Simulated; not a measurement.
The cost of calculations on B2Cl4

B2Cl4 has 6 atoms, and is taken here as neutral and with spin multiplicity 1. A run at the r²SCAN-D4/def2-SVP level (100 basis functions) finished in 9.7 s, on 1 thread of an AMD EPYC (Zen 3). Every run below took under ten seconds.

Neighbour distances: B–Cl 1.78 to 1.84 Å. Single points, run with an electronic-structure code. Each one ran with 1 thread of an AMD EPYC (Zen 3).

Method     Basis                     Energy (hartree)  Wall time  Notes
r²SCAN-D4  def2-SVP (100 functions)  −1889.71958       9.7 s      no search from other starts
HF         STO-3G (46 functions)     −1866.88989       1.7 s

No cost ratio is given, since the runs differ in settings.

The r²SCAN-D4/def2-SVP run was launched with:
    dft run input.yaml --threads 1 --pin off --max-ram 2610MiB --events-out events.jsonl --progress --plain --runs-dir runs

Each time is the wall time of a single run on a shared host, where other jobs can slow it. The times of the program are those of a development build of December 2026. Unless noted, its times include a search for a lower state from other starts. Results belong to these settings; their convergence is not shown here.
